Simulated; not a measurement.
CH4AlN: results and run times by method

CH4AlN (SMILES [CH]1=[NH+][AlH2-]1) has 7 atoms, and is taken here as neutral and with spin multiplicity 1. A run at the CCSD(T)/def2-TZVPP level (160 basis functions) took 41 s, on 1 thread of an Intel Xeon at 2.5 GHz (Skylake/Cascade Lake).

Neighbour distances include: Al–N 1.93 Å, Al–C 2.01 Å, C–N 1.30 Å, Al–H 1.54 Å. Single points, computed with an electronic-structure code. Hardware for each run: 1 thread of an Intel Xeon at 2.5 GHz (Skylake/Cascade Lake).

Method     Basis                    Energy (hartree)  Wall time  Notes
r²SCAN-D4  def2-SVP (66 functions)  −337.41855        2.5 s      no search from other starts
HF         STO-3G (23 functions)    −332.43346        0.33 s

No cost ratio is given, since the runs differ in settings.

Another geometry was used too. Neighbour distances include: Al–N 1.96 Å, Al–C 1.97 Å, C–N 1.29 Å, Al–H 1.59 Å. Single point, computed with an electronic-structure code. Settings: def2-TZVPP (160 functions). CCSD(T) (7 frozen orbitals) took 41 s on 1 thread of an Intel Xeon at 2.5 GHz (Skylake/Cascade Lake). Result: energy −337.06925 hartree, correlation energy −0.49247 hartree.

The CCSD(T)/def2-TZVPP run was launched with:
    dft run input.yaml --threads 1 --pin off --max-ram 2610MiB --events-out events.jsonl --progress --plain --runs-dir runs

Times are wall-clock times, each measured once on a host shared with other jobs, which makes it rough. The times of the program are those of a development build of December 2026. Unless noted, its times include a search for a lower state from other starts. Results belong to these settings; their convergence is not shown here.
